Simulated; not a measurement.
# CH3AgSi: results and run times by method

CH3AgSi (SMILES C=[Si+][AgH-]) has 6 atoms, and is taken here as neutral and with spin multiplicity 1. A run at the r²SCAN-D4/def2-SVP level (78 basis functions) needed 1.5 s, on 2 threads of an Intel Xeon at 2.7 GHz. Every run below took under ten seconds.

Neighbour distances: Ag–Si 2.45 Å, Si–C 1.76 Å, Ag–H 1.59 Å, C–H 1.08 Å. Single points, run with an electronic-structure code. Each run used 2 threads of an Intel Xeon at 2.7 GHz.
- r²SCAN-D4 (def2-SVP, 78 functions; no search from other starts; core potential): 1.5 s; energy −476.13612 hartree
- HF (STO-3G, 44 functions): 1.0 s; energy −5471.12550 hartree

No ratio is drawn from the two times, since the runs differ in settings.

The r²SCAN-D4/def2-SVP run was launched with `dft run input.yaml --threads 2 --pin off --max-ram 4350MiB --events-out events.jsonl --progress --plain --runs-dir runs`.

Each time is the wall time of a single run on a shared host, where other jobs can slow it. The times of the program are those of a development build of December 2026. Unless noted, its times include a search for a lower state from other starts. Results belong to these settings; their convergence is not shown here.
